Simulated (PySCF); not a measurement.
# What CAM-B3LYP and PBE0 cost for C4H17N3Si3

C4H17N3Si3 (SMILES CC(C)[SiH]1N[SiH2]N[SiH](C)N1) has 27 atoms, and is taken here as neutral and with spin multiplicity 1. An NMR calculation at the PBE0/pcSseg-1 level (276 basis functions) finished in 5.1 min in PySCF, on 1 thread of an Intel Xeon at 2.5 GHz. Every run below took under ten minutes.

Neighbour distances include: Si–N 1.74 to 1.75 Å, Si–C 1.87 to 1.89 Å, C–C 1.53 Å, Si–H 1.49 to 1.50 Å. NMR calculations, run with PySCF 2.14.0 (with in-house routines). Settings: pcSseg-1 (276 functions); density fitting. Hardware for each run: 1 thread of an Intel Xeon at 2.5 GHz.

| Method | Mean C shielding (ppm) | Mean H shielding (ppm) | HOMO–LUMO gap (eV) | Wall time | Notes |
| --- | --- | --- | --- | --- | --- |
| CAM-B3LYP | 168.6 | 29.66 | 10.07 | 5.5 min |  |
| PBE0 | 170.5 | 29.54 | 7.78 | 5.1 min | also field gradients and fields on a grid |

No ratio is drawn from the two times, since the runs differ in settings.

Times are wall-clock times, each measured once on a host shared with other jobs, which makes it rough. Results belong to these settings; their convergence is not shown here.
